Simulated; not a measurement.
# InSiH5O: results and run times by method

InSiH5O (SMILES [SiH2]=[O+][InH3-]) has 8 atoms, and is taken here as neutral and with spin multiplicity 1. A run at the CCSD(T)/def2-TZVP level (148 basis functions) took 48 s, on 1 thread of an Intel Xeon Platinum 8259CL (Cascade Lake). Every run below took under a minute.

Neighbour distances: In–O 2.39 Å, Si–O 1.51 Å, In–H 1.70 to 1.71 Å, Si–H 1.45 to 1.46 Å. Single points, run with an electronic-structure code. Each one ran with 1 thread of an Intel Xeon Platinum 8259CL (Cascade Lake).

| Method | Basis | Energy (hartree) | HOMO–LUMO gap (eV) | Wall time | Notes |
| --- | --- | --- | --- | --- | --- |
| r²SCAN-D4 | def2-SVP (83 functions) | −557.65073 | 2.40 | 2.3 s | no search from other starts; core potential |
| HF | STO-3G (46 functions) | −6045.15234 | – | 0.90 s |  |

No cost ratio is given, since the runs differ in settings.

Another geometry was used too. Neighbour distances: In–O 2.34 Å, Si–O 1.54 Å, In–H 1.74 to 1.76 Å, Si–H 1.48 Å. Single point, run with an electronic-structure code. Settings: def2-TZVP (148 functions); core potential. CCSD(T) (10 frozen orbitals) took 48 s on 1 thread of an Intel Xeon Platinum 8259CL (Cascade Lake). Result: energy −556.62175 hartree, correlation energy −0.69735 hartree.

The CCSD(T)/def2-TZVP run was launched with `dft run input.yaml --threads 1 --pin off --max-ram 2610MiB --events-out events.jsonl --progress --plain --runs-dir runs`.

Times are wall-clock times, each measured once on a shared host, where other jobs can slow it. The times of the program are those of a development build of December 2026. Unless noted, its times include a search for a lower state from other starts. Results belong to these settings; their convergence is not shown here.
